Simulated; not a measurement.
# Timings for Y2: PBE, CCSD(T) and more

Y2 has 2 atoms, and is taken here with a charge of +1 and with spin multiplicity 2. A run at the CCSD(T)/def2-QZVPP level (162 basis functions) needed 35 s, on one NVIDIA H100 GPU and 2 threads of an AMD EPYC 7R13 (Zen 3). Every run below took under five minutes.

Neighbour distances: Y–Y 3.24 Å. Single points, computed with an electronic-structure code. Settings: unrestricted; core potential.

| Method | Basis | Energy (hartree) | Correlation energy (hartree) | Wall time | Hardware | Notes |
| --- | --- | --- | --- | --- | --- | --- |
| PBE-D4 | def2-TZVPP (112 functions) | −76.30239 | – | 64 s | 2 threads, AMD EPYC 7R13 (Zen 3) |  |
| r²SCAN-D4 | def2-TZVPP (112 functions) | −76.31611 | – | 3.3 min | 2 threads, AMD EPYC 7R13 (Zen 3) |  |
| B3LYP-D4 | def2-TZVPP (112 functions) | −76.32136 | – | 60 s | 2 threads, AMD EPYC 7R13 (Zen 3) |  |
| PBE0-D4 | def2-TZVPP (112 functions) | −76.26879 | – | 55 s | 2 threads, AMD EPYC 7R13 (Zen 3) |  |
| ωB97M-V | def2-TZVPP (112 functions) | −76.12247 | – | 3.1 min | 2 threads, AMD EPYC 7R13 (Zen 3) |  |
| B2PLYP | def2-TZVPP (112 functions) | −76.12517 | – | 2.5 min | 2 threads, AMD EPYC 7R13 (Zen 3) | no frozen orbitals |
| CCSD(T) | def2-TZVPP (112 functions) | −75.95936 | −0.45991 | 28 s | 1 × NVIDIA H100 + 2 threads, AMD EPYC 7R13 (Zen 3) | no frozen orbitals |
| CCSD(T) | def2-QZVPP (162 functions) | −76.06527 | −0.56431 | 35 s | 1 × NVIDIA H100 + 2 threads, AMD EPYC 7R13 (Zen 3) | no frozen orbitals |

No ratio to PBE-D4/def2-TZVPP is drawn for the higher levels, because of different hardware or settings or searches for a lower state. ⟨S²⟩ of the unrestricted determinant reaches 2.24, against 0.75 for a pure spin state. The T1 diagnostic reaches 0.053, so coupled cluster is less dependable here than usual.

The CCSD(T)/def2-QZVPP run was launched with `dft run in.yaml --threads 2 --pin off --events-out ev --progress --plain --max-ram 32768MiB --backend cuda --devices 0, --max-vram 18GiB`.

Times are wall-clock times, each measured once on a host shared with other jobs, which makes it rough. Other jobs may have used the GPU too. The program was a development build of December 2026, and later builds may differ in speed. Unless noted, its times include a search for a lower state from other starts. The results hold for the settings shown, and need not be converged.
